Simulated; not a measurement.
# InSiH3OF: results and run times by method

InSiH3OF has 7 atoms, and is taken here as neutral and with spin multiplicity 2. A run at the r²SCAN-D4/def2-SVP level (87 basis functions) needed 1.8 s, on 2 threads of an Intel Xeon 6975P-C (Granite Rapids). Every run below took under ten seconds.

Neighbour distances include: In–O 2.60 Å, Si–F 1.67 Å, Si–O 1.68 Å, Si–H 1.48 Å. No bond of normal length joins InSiH2OF and H, which come within 2.00 Å. Single points, run with an electronic-structure code. Settings: unrestricted. Hardware for each run: 2 threads of an Intel Xeon 6975P-C (Granite Rapids).

| Method | Basis | Energy (hartree) | Wall time | Notes |
| --- | --- | --- | --- | --- |
| r²SCAN-D4 | def2-SVP (87 functions) | −656.24413 | 1.8 s | no search from other starts; core potential |
| HF | STO-3G (49 functions) | −6141.95354 | 1.7 s |  |

No cost ratio is given, since the runs differ in settings.

The r²SCAN-D4/def2-SVP run was launched with `dft run input.yaml --threads 2 --pin off --max-ram 4350MiB --events-out events.jsonl --progress --plain --runs-dir runs`.

Each time is the wall time of a single run on a shared host, where other jobs can slow it. The times of the program are those of a development build of December 2026. Unless noted, its times include a search for a lower state from other starts. The results hold for the settings shown, and need not be converged.
